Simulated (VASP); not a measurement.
# B: results and run times by method

The system is a crystal of composition B. A relaxation of cell and atoms at the r²SCAN level (2 atoms, 10×10×10 k mesh) took 2.5 min in VASP, with 1 MPI rank on an Intel Xeon 6975P-C (Granite Rapids). Every run below took under five minutes.

Starting cell: 2 atoms, space group I4_1/amd, edges of 2.839 Å, angles of 97.4°, 97.4° and 137.8°, 7.17 Å³ per atom. Relaxations of cell and atoms, run with VASP 6.6.1. Settings: plane waves to 600 eV with PAW (B); a 10×10×10 k mesh; no spin polarisation.
- PBE: 1.8 min with 1 MPI rank on an Intel Xeon Platinum 8259CL (Cascade Lake); relaxed volume 8.04 Å³/atom, no gap
- PBEsol: 75 s with 1 MPI rank on an Intel Xeon 6975P-C (Granite Rapids); relaxed volume 7.80 Å³/atom, no gap
- r²SCAN: 2.5 min with 1 MPI rank on an Intel Xeon 6975P-C (Granite Rapids); relaxed volume 8.24 Å³/atom, no gap

No ratio to PBE is drawn for r²SCAN, since the runs differ in hardware. The cell relaxes to 8.24 Å³ per atom with r²SCAN, against 8.04 with PBE. The time of r²SCAN includes a first step with PBE, which took 3.0 s.

Each step of the r²SCAN run was launched with `mpirun -np 1 vasp_std > vasp.out`.

Each time is the wall time of a single run on a host shared with other jobs, which makes it rough. Results belong to these settings; their convergence is not shown here.
